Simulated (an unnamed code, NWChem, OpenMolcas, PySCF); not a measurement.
# How long does CCSD(T) take for CH4AlIn?

CH4AlIn has 7 atoms, and is taken here with a charge of −1 and with spin multiplicity 2. A run at the CCSD(T)/def2-SVPD level (108 basis functions) finished in 2.8 min in the unnamed code, on 1 thread of an Arm Neoverse V2.

Neighbour distances include: In–Al 2.54 Å, In–C 2.44 Å, Al–C 1.87 Å, In–H 1.73 Å. Single points, run with the unnamed code. Settings: def2-SVPD (108 functions); unrestricted; core potential. Each run used 1 thread of an Arm Neoverse V2.

| Method | Energy (hartree) | Correlation energy (hartree) | Wall time | Notes |
| --- | --- | --- | --- | --- |
| PBE | −472.72464 | – | 19 s |  |
| revPBE | −472.90578 | – | 17 s |  |
| r²SCAN | −472.93835 | – | 46 s |  |
| HF | −471.13184 | – | 23 s |  |
| B3LYP | −473.00905 | – | 25 s |  |
| BHLYP | −472.79923 | – | 26 s |  |
| PBE0 | −472.75142 | – | 30 s |  |
| B2PLYP | −472.46687 | – | 34 s | 10 frozen orbitals |
| MP2 | −471.45771 | −0.32586 | 12 s | 10 frozen orbitals |
| CCSD(T) | −471.51486 | −0.38301 | 2.8 min | 10 frozen orbitals |

No ratio to PBE is drawn for the higher levels, because of different settings or searches for a lower state. The highest filled level lies above zero in at least one run, where the extra charge is then held only by the finite basis. MP2 gives 85 % of the correlation energy of CCSD(T).

The geometry is the same as above. Single points, computed with OpenMolcas 26.06. Settings: def2-SVPD (108 functions); unrestricted; core potential. Hardware for each run: 1 thread of an Intel Xeon 6975P-C (Granite Rapids).

| Method | Energy (hartree) |
| --- | --- |
| PBE | −472.72464 |
| r²SCAN | −472.93825 |
| HF | −471.13184 |
| B3LYP | −473.00905 |

The highest filled level lies above zero in at least one run, where the extra charge is then held only by the finite basis.

The geometry is the same as above. Single points, run with NWChem 7.3.0. Settings: def2-SVPD (108 functions); unrestricted; core potential. Each run used 1 thread of an Intel Xeon Platinum 8259CL (Cascade Lake).

| Method | Energy (hartree) | Correlation energy (hartree) | Notes |
| --- | --- | --- | --- |
| SVWN5 | −471.17503 | – |  |
| HF | −471.13184 | – |  |
| PBE0 | −472.75142 | – |  |
| MP2 | −471.45771 | −0.32586 | 10 frozen orbitals |

The highest filled level lies above zero in at least one run, where the extra charge is then held only by the finite basis.

The geometry is the same as above. Single points, computed with PySCF 2.14.0. Settings: def2-SVPD (108 functions); unrestricted; core potential. Each run used 1 thread of an Arm Neoverse V2.

| Method | Energy (hartree) |
| --- | --- |
| PBE | −472.72464 |
| r²SCAN | −472.93834 |
| PBE0 | −472.75142 |

The highest filled level lies above zero in at least one run, where the extra charge is then held only by the finite basis.

The CCSD(T) run was launched with `dft run job.yaml --threads 1 --pin off --max-ram 3480MiB --events-out events.jsonl --progress --plain --runs-dir runs`.

Each time is the wall time of a single run on a shared host, where other jobs can slow it. The unnamed code was a development build of December 2026, and later builds may differ in speed. Unless noted, its times include a search for a lower state from other starts. The results hold for the settings shown, and need not be converged.
